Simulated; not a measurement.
# C2H3B2F at 2 levels of theory: results, times and hardware

C2H3B2F (SMILES B=C1CB1F) has 8 atoms, and is taken here as neutral and with spin multiplicity 1. A run at the r²SCAN-D4/def2-SVP level (85 basis functions) needed 3.9 s, on 1 thread of an AMD EPYC 7R43 (Zen 3). Every run below took under ten seconds.

Neighbour distances include: B–F 1.31 Å, C–C 1.55 Å, B–C 1.36 to 1.52 Å, C–H 1.08 Å. Single points, computed with an electronic-structure code. Each run used 1 thread of an AMD EPYC 7R43 (Zen 3).

| Method | Basis | Energy (hartree) | HOMO–LUMO gap (eV) | Wall time | Notes |
| --- | --- | --- | --- | --- | --- |
| r²SCAN-D4 | def2-SVP (85 functions) | −227.21209 | 4.15 | 3.9 s | no search from other starts |
| HF | STO-3G (28 functions) | −223.25605 | – | 0.26 s |  |

No ratio is drawn from the two times, since the runs differ in settings.

The r²SCAN-D4/def2-SVP run was launched with `dft run input.yaml --threads 1 --pin off --max-ram 2610MiB --events-out events.jsonl --progress --plain --runs-dir runs`.

Each time is the wall time of a single run on a shared host, where other jobs can slow it. The program was a development build of December 2026, and later builds may differ in speed. Unless noted, its times include a search for a lower state from other starts. Results belong to these settings; their convergence is not shown here.
